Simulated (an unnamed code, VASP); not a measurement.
# The cost of calculations on Si2As

The system is a crystal of composition Si2As. A relaxation of cell and atoms at the r²SCAN level (6 atoms, 4×4×4 k mesh) took 2.0 min in the unnamed code, on 1 thread of an Intel Xeon Platinum 8488C (Sapphire Rapids).

Starting cell: 6 atoms, space group P4/nmm, edges of 3.944, 3.944 and 6.017 Å, angles of 90°, 15.60 Å³ per atom. Relaxation of cell and atoms, run with the unnamed code. Settings: plane waves to 500 eV with PAW; a 4×4×4 k mesh; no spin polarisation. r²SCAN took 2.0 min on 1 thread of an Intel Xeon Platinum 8488C (Sapphire Rapids). Result: relaxed volume 19.89 Å³/atom, no gap.

Starting cell: 6 atoms, space group P4/nmm, edges of 3.763, 3.763 and 6.645 Å, angles of 90°, 15.68 Å³ per atom. Relaxation of cell and atoms, computed with VASP 6.6.1. Settings: plane waves to 500 eV with PAW (As, Si); a 4×4×4 k mesh; no spin polarisation; PBE. Result: relaxed volume 16.60 Å³/atom, no gap.

The r²SCAN run was launched with `dft run input.yaml --threads 1 --pin off --max-ram 2560MiB --backend cpu --events-out ev --progress --plain --runs-dir out`.

Each time is the wall time of a single run on a host shared with other jobs, which makes it rough. The unnamed code was a development build of December 2026, and later builds may differ in speed. The results hold for the settings shown, and need not be converged.
